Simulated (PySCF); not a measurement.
# How long does B3LYP take for C9H9BrOSi?

C9H9BrOSi (SMILES COC1=Cc2ccccc2[SiH]1Br) has 21 atoms, and is taken here as neutral and with spin multiplicity 1. An NMR calculation at the B3LYP/pcSseg-1 level (280 basis functions) needed 64 s in PySCF, on 2 threads of an AMD EPYC 7R43 (Zen 3). Every run below took under five minutes.

Neighbour distances include: Si–Br 2.23 Å, Si–C 1.86 to 1.89 Å, C–O 1.34 to 1.40 Å, C–C 1.36 to 1.47 Å. NMR calculations, computed with PySCF 2.14.0 (with in-house routines). Settings: pcSseg-1 (280 functions); density fitting. Each one ran with 2 threads of an AMD EPYC 7R43 (Zen 3).

| Method | Mean C shielding (ppm) | Mean H shielding (ppm) | HOMO–LUMO gap (eV) | Wall time | Notes |
| --- | --- | --- | --- | --- | --- |
| B3LYP | 48.3 | 25.75 | 4.27 | 64 s |  |
| PBE0 | 54.2 | 25.54 | 4.62 | 98 s | also field gradients, a triplet excitation and fields on a grid |

No cost ratio is given, since the runs differ in settings.

Times are wall-clock times, each measured once on a host shared with other jobs, which makes it rough. Results belong to these settings; their convergence is not shown here.
